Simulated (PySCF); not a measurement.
# What KT3 and PBE0 cost for C4H9F3Si

C4H9F3Si (SMILES C[Si](C)(C)C(F)(F)F) has 17 atoms, and is taken here as neutral and with spin multiplicity 1. An NMR calculation at the PBE0/pcSseg-2 level (421 basis functions) took 2.9 min in PySCF, on 2 threads of an Intel Xeon at 2.5 GHz. Every run below took under five minutes.

Neighbour distances: Si–C 1.86 to 1.94 Å, C–F 1.35 Å, C–H 1.09 Å. NMR calculations, computed with PySCF 2.14.0 (with in-house routines). Settings: pcSseg-2 (421 functions); density fitting. Hardware for each run: 2 threads of an Intel Xeon at 2.5 GHz.

| Method | Mean C shielding (ppm) | Mean H shielding (ppm) | HOMO–LUMO gap (eV) | Wall time | Notes |
| --- | --- | --- | --- | --- | --- |
| KT3 | 150.9 | 31.40 | 6.90 | 3.5 min |  |
| B97-2 | 153.2 | 31.41 | 8.89 | 2.9 min |  |
| PBE0 | 153.7 | 31.30 | 9.11 | 2.9 min | also field gradients |
| ωB97X-D | 154.0 | 31.41 | 12.68 | 4.0 min |  |

At the same numerical settings on the same kind of machine, ωB97X-D took about 1.1 times as long as KT3. No ratio to KT3 is drawn for PBE0, since the runs differ in settings.

Each time is the wall time of a single run on a shared host, where other jobs can slow it. The results hold for the settings shown, and need not be converged.
